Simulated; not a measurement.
How long does PBE0 take for C6H16FeN6S2?

C6H16FeN6S2 has 31 atoms, and is taken here with a charge of +2 and with spin multiplicity 5, which need not be its ground state. A run at the PBE0-D4/def2-TZVP level (587 basis functions) finished in 11 s, on one NVIDIA H100 GPU and 2 threads of an AMD EPYC 7R13 (Zen 3).

Neighbour distances include: Fe–N 1.92 to 2.29 Å, C–S 1.58 Å, C–N 1.20 to 1.48 Å, C–C 1.52 Å. Single points, computed with an electronic-structure code. Settings: def2-TZVP (587 functions); unrestricted; no search from other starts; density fitting. Each one ran with one NVIDIA H100 GPU and 2 threads of an AMD EPYC 7R13 (Zen 3).

Method     Energy (hartree)  Wall time  Notes
PBE-D4     −2625.43608       12 s       started from an earlier run
revPBE-D4  −2626.35837       15 s       started from an earlier run
B97M-V     −2626.12424       17 s       started from an earlier run
r²SCAN-D4  −2626.29218       12 s       started from an earlier run
BHLYP-D4   −2626.27882       11 s       started from an earlier run
PBE0-D4    −2625.50188       11 s

No ratio to PBE-D4 is drawn for the higher levels, because of different settings or a start from an earlier run. ⟨S²⟩ of the unrestricted determinant reaches 7.07, against 6.00 for a pure spin state.

The PBE0-D4 run was launched with:
    dft run in.yaml --threads 2 --pin off --events-out ev --progress --plain --max-ram 32768MiB --backend cuda --devices 0, --max-vram 18GiB

Times are wall-clock times, each measured once on a host shared with other jobs, which makes it rough. Other jobs may have used the GPU too. The times of the program are those of a development build of December 2026. Results belong to these settings; their convergence is not shown here.
